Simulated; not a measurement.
# WSi10N16 at 4 levels of theory: results, times and hardware

The system is a supercell of composition WSi10N16 with a charge of −1 per cell. A run at the HSE06 level (27 atoms, 1×1×1 shifted k mesh) finished in 35 s, on 8 threads of an Arm Neoverse V2, building on an earlier run.

Cell: 27 atoms, edges of 7.663, 7.663 and 5.852 Å, angles of 90°, 90° and 120°, 11.02 Å³ per atom. Single points with forces, run with an electronic-structure code. Settings: a 1×1×1 shifted k mesh; spin-polarised; total moment held. Each run used 8 threads of an Arm Neoverse V2.

| Method | Basis | Gap (eV) | Largest force (eV/Å) | Net moment (μB) | Wall time | Notes |
| --- | --- | --- | --- | --- | --- | --- |
| LDA | PAW (an earlier set), 420 eV | 0.28 | 0.484 | 1.00 | 4.3 s |  |
| PBE | PAW (an earlier set), 550 eV | 0.38 | 0.024 | 1.00 | 4.6 s |  |
| r²SCAN | PAW (an earlier set), 500 eV | 0.85 | 0.490 | 1.00 | 8.9 s |  |
| HSE06 | PAW (an earlier set), 420 eV | 1.84 | 0.835 | 1.00 | 35 s | started from an earlier run; also populations, field gradients and analysis of states |

No ratio to PBE is drawn for r²SCAN or HSE06, since the runs differ in settings. The gap is 1.56 eV wider with HSE06 than with LDA.

The HSE06 run was launched with `dft run input.yaml --threads 8 --pin off --max-ram 19783MiB --backend cpu --events-out ev --progress --plain --runs-dir out`.

Each time is the wall time of a single run on a shared host, where other jobs can slow it. The program was a development build of December 2026, and later builds may differ in speed. With spin, its times can include a search for a lower state. Gaps lie between the cell's highest filled and lowest empty level on the k mesh. The 1×1×1 mesh is coarse, and a denser one would cost more. Results belong to these settings; their convergence is not shown here.
